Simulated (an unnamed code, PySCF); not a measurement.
# The cost of calculations on C5H7N3

C5H7N3 (SMILES CNc1ccnnc1) has 15 atoms, and is taken here as neutral and with spin multiplicity 1. An NMR calculation at the PBE0/pcSseg-1 level (171 basis functions) finished in PySCF.

Neighbour distances include: N–N 1.30 Å, C–N 1.31 to 1.44 Å, C–C 1.39 to 1.41 Å, N–H 1.01 Å. Single points, computed with the unnamed code. Each run used 4 threads of an Arm Neoverse V2.

| Method | Basis | Energy (hartree) | Wall time | Notes |
| --- | --- | --- | --- | --- |
| r²SCAN-D4 | def2-SVP (147 functions) | −358.48843 | 1.9 s | no search from other starts |
| HF | STO-3G (47 functions) | −352.25143 | 0.18 s |  |

No cost ratio is given, since the runs differ in settings.

Another geometry was used too. Neighbour distances include: N–N 1.30 Å, C–N 1.31 to 1.45 Å, C–C 1.39 to 1.40 Å, N–H 1.02 Å. NMR calculation, computed with PySCF 2.14.0 (with in-house routines). Settings: pcSseg-1 (171 functions); density fitting; PBE0. Result: mean C shielding 61.1 ppm, mean H shielding 26.47 ppm, HOMO–LUMO gap 5.28 eV.

The r²SCAN-D4/def2-SVP run was launched with `dft run input.yaml --threads 4 --pin off --max-ram 7830MiB --events-out events.jsonl --progress --plain --runs-dir runs`.

Each time is the wall time of a single run on a host shared with other jobs, which makes it rough. The times of the unnamed code are those of a development build of December 2026. Unless noted, its times include a search for a lower state from other starts. Results belong to these settings; their convergence is not shown here.
